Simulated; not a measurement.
# LiSi2H4F: results and run times by method

LiSi2H4F has 8 atoms, and is taken here as neutral and with spin multiplicity 1. A run at the r²SCAN-D4/def2-SVP level (79 basis functions) needed 6.9 s, on 1 thread of an Intel Xeon at 2.5 GHz (Skylake/Cascade Lake). Every run below took under ten seconds.

Neighbour distances include: Si–Si 2.24 Å, Si–F 1.63 Å, Li–Si 2.64 to 2.96 Å, Li–F 2.22 Å. Single points, run with an electronic-structure code. Each run used 1 thread of an Intel Xeon at 2.5 GHz (Skylake/Cascade Lake).
- r²SCAN-D4 (def2-SVP, 79 functions; no search from other starts): 6.9 s; energy −688.30116 hartree
- HF (STO-3G, 32 functions): 0.67 s; energy −678.84417 hartree

No cost ratio is given, since the runs differ in settings.

The r²SCAN-D4/def2-SVP run was launched with `dft run input.yaml --threads 1 --pin off --max-ram 2610MiB --events-out events.jsonl --progress --plain --runs-dir runs`.

Each time is the wall time of a single run on a shared host, where other jobs can slow it. The times of the program are those of a development build of December 2026. Unless noted, its times include a search for a lower state from other starts. The results hold for the settings shown, and need not be converged.
